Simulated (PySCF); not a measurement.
# C3H12BN2 at 2 levels of theory: results, times and hardware

C3H12BN2 (SMILES CCC[NH2+]BN) has 18 atoms, and is taken here with a charge of +1 and with spin multiplicity 1. An NMR calculation at the PBE0/pcSseg-1 level (162 basis functions) needed 18 s in PySCF, on 1 thread of an Arm Neoverse V2. Every run below took under a minute.

Neighbour distances include: C–N 1.49 Å, C–C 1.52 to 1.53 Å, B–N 1.36 to 1.54 Å, N–H 1.01 to 1.02 Å. NMR calculations with field gradients, run with PySCF 2.14.0 (with in-house routines). Settings: density fitting. Each run used 1 thread of an Arm Neoverse V2.

| Method | Basis | Mean C shielding (ppm) | Mean H shielding (ppm) | HOMO–LUMO gap (eV) | Wall time |
| --- | --- | --- | --- | --- | --- |
| PBE | def2-TZVP (258 functions) | 155.8 | 28.63 | 6.61 | 49 s |
| PBE0 | pcSseg-1 (162 functions) | 158.8 | 28.47 | 9.13 | 18 s |

No cost ratio is given, since the runs differ in settings.

Times are wall-clock times, each measured once on a shared host, where other jobs can slow it. Results belong to these settings; their convergence is not shown here.
